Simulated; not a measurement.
# Timings for C3H9NO2Si: HF and r²SCAN

C3H9NO2Si (SMILES C=CO[SiH](O)NC) has 16 atoms, and is taken here as neutral and with spin multiplicity 1. A run at the r²SCAN-D4/def2-SVP level (147 basis functions) needed 2.4 s, on 4 threads of an Arm Neoverse V1.

Neighbour distances include: Si–O 1.62 to 1.63 Å, Si–N 1.72 Å, C–O 1.34 Å, C–N 1.45 Å. Single points, run with an electronic-structure code. Hardware for each run: 4 threads of an Arm Neoverse V1.

| Method | Basis | Energy (hartree) | Wall time | Notes |
| --- | --- | --- | --- | --- |
| r²SCAN-D4 | def2-SVP (147 functions) | −613.95988 | 2.4 s | no search from other starts |
| HF | STO-3G (48 functions) | −604.49266 | 0.22 s |  |

No ratio is drawn from the two times, since the runs differ in settings.

The r²SCAN-D4/def2-SVP run was launched with `dft run input.yaml --threads 4 --pin off --max-ram 7830MiB --events-out events.jsonl --progress --plain --runs-dir runs`.

Times are wall-clock times, each measured once on a host shared with other jobs, which makes it rough. The program was a development build of December 2026, and later builds may differ in speed. Unless noted, its times include a search for a lower state from other starts. The results hold for the settings shown, and need not be converged.
